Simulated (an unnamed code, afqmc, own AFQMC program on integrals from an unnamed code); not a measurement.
How long does full CI take for HfH?

HfH has 2 atoms, and is taken here as neutral and with spin multiplicity 4, which need not be its ground state. A run at the full CI/def2-TZVP level (46 basis functions) needed 2.9 min in the unnamed code, on 1 thread of an Arm Neoverse V2.

Neighbour distances: Hf–H 1.86 Å. The geometry need not be a minimum. Single points, run with the unnamed code. Settings: unrestricted; core potential.

Method    Basis                       Energy (hartree)  Correlation energy (hartree)  Wall time  Hardware                                           Notes
PBE       def2-TZVPP (70 functions)   −48.45737         –                             12 s       1 thread, AMD EPYC 7R13 (Zen 3)
r²SCAN    def2-TZVPP (70 functions)   −48.46653         –                             27 s       1 thread, AMD EPYC 7R13 (Zen 3)
HF        def2-TZVPP (70 functions)   −47.93810         –                             2.8 s      1 thread, AMD EPYC 7R13 (Zen 3)
B3LYP     def2-TZVPP (70 functions)   −48.46231         –                             9.5 s      1 thread, AMD EPYC 7R13 (Zen 3)
PBE0      def2-TZVPP (70 functions)   −48.42840         –                             5.5 s      1 thread, AMD EPYC 7R13 (Zen 3)
ωB97M-V   def2-TZVPP (70 functions)   −48.34885         –                             21 s       1 thread, AMD EPYC 7R13 (Zen 3)
B2PLYP    def2-TZVPP (70 functions)   −48.26504         –                             7.0 s      1 thread, AMD EPYC 7R13 (Zen 3)                    4 frozen orbitals
MP2       def2-SVPD (43 functions)    −48.08041         −0.15443                      0.99 s     1 thread, Arm Neoverse V2                          no frozen orbitals; no search from other starts; also forces
RPA@PBE   def2-TZVPP (70 functions)   −48.08480         −0.16596                      15 s       1 thread, AMD EPYC 7R13 (Zen 3)                    4 frozen orbitals
CCSD(T)   def2-TZVPP (70 functions)   −48.00475         −0.06665                      30 s       1 thread, AMD EPYC 7R13 (Zen 3)                    4 frozen orbitals
CCSD(T)   def2-QZVPP (111 functions)  −48.00909         −0.06934                      66 s       1 × NVIDIA H100 + 1 thread, AMD EPYC 7R13 (Zen 3)  4 frozen orbitals
CCSDT(Q)  def2-TZVPP (70 functions)   −48.00550         −0.06740                      71 s       1 × NVIDIA H100 + 1 thread, AMD EPYC 7R13 (Zen 3)  4 frozen orbitals
CCSDTQ    def2-TZVP (46 functions)    −47.99437         −0.05853                      1.8 min    1 × NVIDIA H100 + 1 thread, AMD EPYC 7R13 (Zen 3)  4 frozen orbitals

No ratio to PBE/def2-TZVPP is drawn for the higher levels, because of different hardware or settings or searches for a lower state. CCSDT(Q)/def2-TZVPP lies 0.75 millihartree below CCSD(T)/def2-TZVPP.

The geometry is the same as above. Single points, computed with afqmc (an in-house AFQMC program). Settings: unrestricted; 5 correlated electrons; integrals made beforehand.

Method    Basis                      Energy (hartree)  Hardware                                            Notes
AFQMC/HF  def2-TZVP (46 functions)   −47.99174         1 thread, Intel Xeon Gold 6455B (Sapphire Rapids)   phaseless, with the HF trial state; statistical error 0.51 millihartree
AFQMC/HF  def2-TZVPP (70 functions)  −48.00200         1 × NVIDIA H100 + 2 threads, AMD EPYC 7R13 (Zen 3)  phaseless, with the HF trial state; statistical error 0.56 millihartree

Another geometry was used too. No bond of normal length joins Hf and H, which come within 6.37 Å. The geometry need not be a minimum. Single points, run with the unnamed code. Settings: core potential.

Method          Basis                      Energy (hartree)  Wall time  Hardware                                            Notes
PBE             def2-TZVPP (70 functions)  −48.37249         38 s       1 thread, AMD EPYC 7R13 (Zen 3)                     unrestricted
MRCISD+Q(5,5)   def2-TZVPP (70 functions)  −47.92996         9.5 s      1 × NVIDIA H100 + 2 threads, AMD EPYC 7R13 (Zen 3)  frozen core; restricted open-shell
SC-NEVPT2(5,5)  def2-TZVPP (70 functions)  −47.90933         6.5 s      1 × NVIDIA H100 + 2 threads, AMD EPYC 7R13 (Zen 3)  frozen core; restricted open-shell
full CI         def2-TZVP (46 functions)   −47.92503         2.9 min    1 thread, Arm Neoverse V2                           4 frozen orbitals; restricted open-shell

No ratio to PBE/def2-TZVPP is drawn for MRCISD+Q(5,5)/def2-TZVPP, SC-NEVPT2(5,5)/def2-TZVPP or full CI/def2-TZVP, since the runs differ in hardware and settings.

The full CI/def2-TZVP run was launched with:
    dft run in.yaml --threads 1 --pin off --events-out ev --progress --plain --max-ram 2393MiB

Times are wall-clock times, each measured once on a shared host, where other jobs can slow it. Other jobs may have used the GPU too. The times of the unnamed code are those of a development build of December 2026. Unless noted, its times include a search for a lower state from other starts. The results hold for the settings shown, and need not be converged.
